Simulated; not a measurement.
# The cost of calculations on CH3ClF2MoOS

CH3ClF2MoOS has 10 atoms, and is taken here as neutral and with spin multiplicity 1. A run at the r²SCAN-D4/def2-SVP level (138 basis functions) needed 5.4 s, on 2 threads of an Intel Xeon Platinum 8488C (Sapphire Rapids).

Neighbour distances include: Mo–Cl 2.10 Å, Mo–S 2.33 Å, Mo–F 1.82 Å, Mo–O 1.73 Å. Single points, run with an electronic-structure code. Hardware for each run: 2 threads of an Intel Xeon Platinum 8488C (Sapphire Rapids).
- r²SCAN-D4 (def2-SVP, 138 functions; no search from other starts; core potential): 5.4 s; energy −1240.77618 hartree, HOMO–LUMO gap 1.12 eV
- HF (STO-3G, 68 functions): 1.3 s; energy −5092.86445 hartree

No ratio is drawn from the two times, since the runs differ in settings.

The r²SCAN-D4/def2-SVP run was launched with `dft run input.yaml --threads 2 --pin off --max-ram 6090MiB --events-out events.jsonl --progress --plain --runs-dir runs`.

Times are wall-clock times, each measured once on a host shared with other jobs, which makes it rough. The program was a development build of December 2026, and later builds may differ in speed. Unless noted, its times include a search for a lower state from other starts. The results hold for the settings shown, and need not be converged.
